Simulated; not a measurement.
What PBE and RPA@PBE cost for AgBr2

AgBr2 has 3 atoms, and is taken here with a charge of −1 and with spin multiplicity 3, which need not be its ground state. A run at the RPA@PBE/def2-TZVPD level (154 basis functions) needed 6.0 s, on 4 threads of an Arm Neoverse V1, building on an earlier run. Every run below took under a minute.

Neighbour distances: Ag–Br 2.62 Å. Single points, computed with an electronic-structure code. Settings: unrestricted; no search from other starts. Each run used 4 threads of an Arm Neoverse V1.

Method        Basis                       Energy (hartree)  Correlation energy (hartree)  Wall time  Notes
PBE-D4        def2-TZVPD (154 functions)  −5294.64673       –                             3.1 s      core potential; started from an earlier run
revPBE-D4     def2-TZVPD (154 functions)  −5295.02471       –                             3.3 s      core potential; started from an earlier run
r²SCAN-D4     def2-TZVPD (154 functions)  −5295.42525       –                             7.5 s      core potential; started from an earlier run
HF            STO-3G (63 functions)       −10235.97069      –                             1.1 s
CAM-B3LYP-D4  def2-TZVPD (154 functions)  −5295.61354       –                             7.0 s      core potential; started from an earlier run
HSE06-D4      def2-TZVPD (154 functions)  −5294.80349       –                             6.0 s      core potential; started from an earlier run
PBE0-D4       def2-TZVPD (154 functions)  −5294.79530       –                             6.5 s      core potential; started from an earlier run
PBE-QIDH      def2-TZVPD (154 functions)  −5294.03912       –                             13 s       18 frozen orbitals; core potential; started from an earlier run
MP2           def2-TZVPD (154 functions)  −5292.05471       −1.04148                      9.0 s      18 frozen orbitals; core potential; started from an earlier run
RPA@PBE       def2-TZVPD (154 functions)  −5292.43030       −1.47590                      6.0 s      18 frozen orbitals; core potential; started from an earlier run

No ratio to PBE-D4/def2-TZVPD is drawn for the higher levels, because of a start from an earlier run. The highest filled level lies above zero in at least one run, where the extra charge is then held only by the finite basis.

The RPA@PBE/def2-TZVPD run was launched with:
    dft run in.yaml --threads 4 --pin off --events-out ev --progress --plain --max-ram 3916MiB

Each time is the wall time of a single run on a host shared with other jobs, which makes it rough. The times of the program are those of a development build of December 2026. Results belong to these settings; their convergence is not shown here.
